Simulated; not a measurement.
# Timings for CH7BO: r²SCAN and PBE0

CH7BO has 10 atoms, and is taken here as neutral and with spin multiplicity 1. A geometry optimisation at the PBE0/6-31G* level (59 basis functions) needed 75 s, on 1 thread of an Arm Neoverse V1. Every run below took under five minutes.

Neighbour distances at the start include: C–O 1.41 Å, B–O 1.37 Å, C–H 1.09 to 1.10 Å, B–H 1.20 Å. No bond of normal length joins CH5BO and H2, which come within 2.16 Å. Geometry optimisation, run with an electronic-structure code. Settings: 6-31G* (59 functions). PBE0 took 75 s on 1 thread of an Arm Neoverse V1. Result: energy −142.19641 hartree, dipole 1.80 D.

Neighbour distances at the start include: C–O 1.42 Å, B–O 1.38 Å, C–H 1.09 to 1.10 Å, B–H 1.20 Å. No bond of normal length joins CH5BO and H2, which come within 2.16 Å. Geometry optimisation, computed with an electronic-structure code. Settings: 6-31G* (59 functions). r²SCAN took 2.1 min on 1 thread of an Arm Neoverse V1. Result: energy −142.28084 hartree, dipole 1.84 D.

The PBE0 run was launched with `dft run input.yaml --threads 1 --pin off --max-ram 2048MiB --backend cpu --events-out ev --progress --plain --runs-dir out`.

Times are wall-clock times, each measured once on a host shared with other jobs, which makes it rough. The program was a development build of December 2026, and later builds may differ in speed. Unless noted, its times include a search for a lower state from other starts. Results belong to these settings; their convergence is not shown here.
